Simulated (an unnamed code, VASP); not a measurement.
# How long does HSE06 take for B4Sb3As?

The system is a crystal of composition B4Sb3As. A run at the HSE06 level (8 atoms, 4×4×2 k mesh) finished in 3.2 min in the unnamed code, on 4 threads of an Arm Neoverse N1.

Cell: 8 atoms, space group Cm, edges of 6.286, 6.286 and 6.295 Å, angles of 99.6°, 99.6° and 33.6°, 16.95 Å³ per atom. Single points with forces, stress and bands on a path, run with the unnamed code. Settings: no spin polarisation. Each run used 4 threads of an Arm Neoverse N1.

| Method | Basis | k mesh | Gap (eV) | Pressure (GPa) | Largest force (eV/Å) | Wall time |
| --- | --- | --- | --- | --- | --- | --- |
| PBE | PAW, 420 eV | 8×8×4 | 0.75 | 1.5 | 0.046 | 32 s |
| r²SCAN | PAW, 500 eV | 8×8×4 | 0.87 | 0.0 | 0.004 | 52 s |
| HSE06 | PAW, 420 eV | 4×4×2 | 1.31 | −1.4 | 0.037 | 3.2 min |
| PBE0 | PAW, 420 eV | 4×4×2 | 1.99 | −1.6 | 0.039 | 3.2 min |

No ratio to PBE is drawn for r²SCAN, HSE06 or PBE0, since the runs differ in settings.

Starting cell: 8 atoms, space group Cm, edges of 6.316, 6.316 and 6.326 Å, angles of 99.6°, 99.6° and 33.6°, 17.18 Å³ per atom. Relaxation of cell and atoms, computed with VASP 6.6.1. Settings: plane waves to 550 eV with PAW (As, B, Sb); a 6×6×4 k mesh; no spin polarisation. r²SCAN result: relaxed volume 17.01 Å³/atom, gap 0.88 eV.

The HSE06 run was launched with `dft run input.yaml --threads 4 --pin off --max-ram 6451MiB --backend cpu --events-out ev --progress --plain --runs-dir out`.

Times are wall-clock times, each measured once on a shared host, where other jobs can slow it. The times of the unnamed code are those of a development build of December 2026. Gaps are read on the k mesh, which can miss the band edges. The results hold for the settings shown, and need not be converged.
